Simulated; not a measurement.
# What PBE and HSE06 cost for CdGa26P26O

The system is a supercell of composition CdGa26P26O. A run at the HSE06 level (54 atoms, 1×1×1 shifted k mesh) needed 16 s, on one NVIDIA H100 GPU and 4 threads of an AMD EPYC 7R13 (Zen 3), building on an earlier run. Every run below took under a minute.

Cell: 54 atoms, edges of 11.565 Å, angles of 60°, 20.25 Å³ per atom. Single points with forces, computed with an electronic-structure code. Settings: no spin polarisation. Each one ran with one NVIDIA H100 GPU and 4 threads of an AMD EPYC 7R13 (Zen 3).

| Method | Basis | k mesh | Gap (eV) | Largest force (eV/Å) | Wall time | Notes |
| --- | --- | --- | --- | --- | --- | --- |
| PBE | PAW (an earlier set), 420 eV | 2×2×2 shifted | 0.77 | 0.028 | 5.9 s | started from an earlier run; also populations and analysis of states |
| r²SCAN | PAW (an earlier set), 500 eV | 2×2×2 shifted | 1.03 | 0.118 | 4.6 s |  |
| HSE06 | PAW (an earlier set), 420 eV | 1×1×1 shifted | 1.57 | 0.301 | 16 s | started from an earlier run; also populations and analysis of states |

No ratio to PBE is drawn for r²SCAN or HSE06, since the runs differ in settings. At one k point in this cell, the results of HSE06 may be off.

Times are wall-clock times, each measured once on a host shared with other jobs, which makes it rough. Other jobs may have used the GPU too. The program was a development build of December 2026, and later builds may differ in speed. Gaps lie between the cell's highest filled and lowest empty level on the k mesh. Results belong to these settings; their convergence is not shown here.
